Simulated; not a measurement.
# CH3FOS2 at 2 levels of theory: results, times and hardware

CH3FOS2 (SMILES F.O=C(S)S) has 8 atoms, and is taken here as neutral and with spin multiplicity 1. A run at the r²SCAN-D4/def2-SVP level (93 basis functions) finished in 2.8 s, on 1 thread of an Arm Neoverse V2. Every run below took under ten seconds.

Neighbour distances: C–S 1.77 Å, C–O 1.20 Å, S–H 1.34 Å, F–H 0.95 Å. No bond of normal length joins CH2OS2 and HF, which come within 1.69 Å. Single points, run with an electronic-structure code. Each run used 1 thread of an Arm Neoverse V2.
- r²SCAN-D4 (def2-SVP, 93 functions; no search from other starts): 2.8 s; energy −1010.78998 hartree
- HF (STO-3G, 36 functions): 0.20 s; energy −997.30911 hartree

No ratio is drawn from the two times, since the runs differ in settings.

The r²SCAN-D4/def2-SVP run was launched with `dft run input.yaml --threads 1 --pin off --max-ram 2610MiB --events-out events.jsonl --progress --plain --runs-dir runs`.

Times are wall-clock times, each measured once on a host shared with other jobs, which makes it rough. The times of the program are those of a development build of December 2026. Unless noted, its times include a search for a lower state from other starts. Results belong to these settings; their convergence is not shown here.
